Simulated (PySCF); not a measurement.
# C5H6ClN: results and run times by method

C5H6ClN (SMILES CC(Cl)=C(C)C#N) has 13 atoms, and is taken here as neutral and with spin multiplicity 1. An NMR calculation at the PBE0/aug-cc-pVDZ level (219 basis functions) needed 81 s in PySCF, on 1 thread of an Intel Xeon at 2.5 GHz. Every run below took under five minutes.

Neighbour distances: C–Cl 1.73 Å, C–N 1.16 Å, C–C 1.35 to 1.50 Å, C–H 1.10 Å. NMR calculations, run with PySCF 2.14.0 (with in-house routines). Settings: density fitting. Hardware for each run: 1 thread of an Intel Xeon at 2.5 GHz.

| Method | Basis | Mean C shielding (ppm) | Mean H shielding (ppm) | HOMO–LUMO gap (eV) | Wall time | Notes |
| --- | --- | --- | --- | --- | --- | --- |
| PBE0 | aug-cc-pVDZ (219 functions) | 111.7 | 29.27 | 6.06 | 81 s |  |
| ωB97X-D | pcSseg-1 (156 functions) | 95.3 | 29.18 | 9.59 | 58 s | continuum solvent, chloroform; also field gradients |

No cost ratio is given, since the runs differ in settings.

Each time is the wall time of a single run on a host shared with other jobs, which makes it rough. The results hold for the settings shown, and need not be converged.
